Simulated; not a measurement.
# CHBP at 11 levels of theory: results, times and hardware

CHBP has 4 atoms, and is taken here with a charge of +1 and with spin multiplicity 3, which need not be its ground state. A run at the CCSD(T)/cc-pVDZ level (51 basis functions) needed 1.5 s, on 1 thread of an Arm Neoverse V1. Every run below took under a minute.

Neighbour distances: B–P 1.82 Å, B–C 1.39 Å, C–H 1.07 Å. Single points, computed with an electronic-structure code. Each run used 1 thread of an Arm Neoverse V1.

| Method | Basis | Energy (hartree) | Correlation energy (hartree) | Wall time | Notes |
| --- | --- | --- | --- | --- | --- |
| PBE | cc-pVDZ (51 functions) | −404.16374 | – | 12 s | unrestricted |
| r²SCAN | cc-pVDZ (51 functions) | −404.34788 | – | 18 s | unrestricted |
| HF | cc-pVDZ (51 functions) | −403.46536 | – | 3.0 s | unrestricted |
| B3LYP | cc-pVDZ (51 functions) | −404.43529 | – | 8.5 s | unrestricted |
| PBE0 | cc-pVDZ (51 functions) | −404.19773 | – | 8.5 s | unrestricted |
| ωB97M-V | cc-pVDZ (51 functions) | −404.36138 | – | 21 s | unrestricted |
| B2PLYP | cc-pVDZ (51 functions) | −404.20843 | – | 13 s | 7 frozen orbitals; unrestricted |
| MP2 | 6-31G (33 functions) | −403.50728 | −0.11734 | 1.5 s | 7 frozen orbitals; unrestricted |
| RPA@PBE | cc-pVDZ (51 functions) | −403.87683 | −0.47248 | 11 s | 7 frozen orbitals; unrestricted |
| MRCISD+Q(10,10) | cc-pVDZ (51 functions) | −403.75141 | – | 31 s | frozen core; restricted open-shell |
| CCSD(T) | cc-pVDZ (51 functions) | −403.73559 | −0.27023 | 1.5 s | 7 frozen orbitals; unrestricted; no search from other starts |

No ratio to PBE/cc-pVDZ is drawn for the higher levels, because of different settings or searches for a lower state. ⟨S²⟩ of the unrestricted determinant reaches 2.87, against 2.00 for a pure spin state. The T1 diagnostic reaches 0.060, so coupled cluster is less dependable here than usual.

The CCSD(T)/cc-pVDZ run was launched with `dft run in.yaml --threads 1 --pin off --events-out ev --progress --plain --max-ram 2393MiB`.

Each time is the wall time of a single run on a host shared with other jobs, which makes it rough. The times of the program are those of a development build of December 2026. Unless noted, its times include a search for a lower state from other starts. The results hold for the settings shown, and need not be converged.
